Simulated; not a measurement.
# What PBE and CCSD(T) cost for C3H6FNSi

C3H6FNSi (SMILES N=CC1(F)C[SiH2]1) has 12 atoms, and is taken here as neutral and with spin multiplicity 1. A run at the CCSD(T)/def2-TZVPP level (281 basis functions) took 4.2 min, on 4 threads of an Arm Neoverse V2. Every run below took under five minutes.

Neighbour distances include: Si–C 1.85 to 1.89 Å, C–F 1.37 Å, C–N 1.26 Å, C–C 1.47 to 1.53 Å. Single points, run with an electronic-structure code. Each run used 4 threads of an Arm Neoverse V2.

| Method | Basis | Energy (hartree) | Correlation energy (hartree) | HOMO–LUMO gap (eV) | Dipole (D) | Wall time | Notes |
| --- | --- | --- | --- | --- | --- | --- | --- |
| PBE-D4 | def2-TZVPP (281 functions) | −561.61368 | – | 4.35 | 3.30 | 2.7 s | also forces |
| r²SCAN-D4 | def2-TZVPP (281 functions) | −561.90100 | – | 4.81 | 3.43 | 5.0 s | also forces |
| B3LYP-D4 | def2-TZVPP (281 functions) | −562.10507 | – | 6.11 | 3.54 | 5.0 s | also forces |
| PBE0-D4 | def2-TZVPP (281 functions) | −561.65105 | – | 6.53 | – | 3.2 s |  |
| ωB97X-V | def2-TZVPP (281 functions) | −561.93509 | – | 10.85 | – | 8.0 s |  |
| B2PLYP | def2-TZVPP (281 functions) | −561.74031 | – | – | – | 6.5 s | 10 frozen orbitals |
| MP2 | def2-QZVPP (535 functions) | −561.11568 | −1.13664 | – | – | 27 s | 10 frozen orbitals |
| CCSD(T) | def2-TZVPP (281 functions) | −561.10239 | −1.14428 | – | – | 4.2 min | 10 frozen orbitals |

At the same numerical settings on the same kind of machine, r²SCAN-D4/def2-TZVPP took about 1.9 times as long as PBE-D4/def2-TZVPP, and B3LYP-D4/def2-TZVPP about 1.9 times. No ratio to PBE-D4/def2-TZVPP is drawn for the other higher levels, since the runs differ in settings.

The CCSD(T)/def2-TZVPP run was launched with `dft run in.yaml --threads 4 --pin off --events-out ev --progress --plain --max-ram 10444MiB`.

Times are wall-clock times, each measured once on a shared host, where other jobs can slow it. The program was a development build of December 2026, and later builds may differ in speed. Unless noted, its times include a search for a lower state from other starts. Results belong to these settings; their convergence is not shown here.
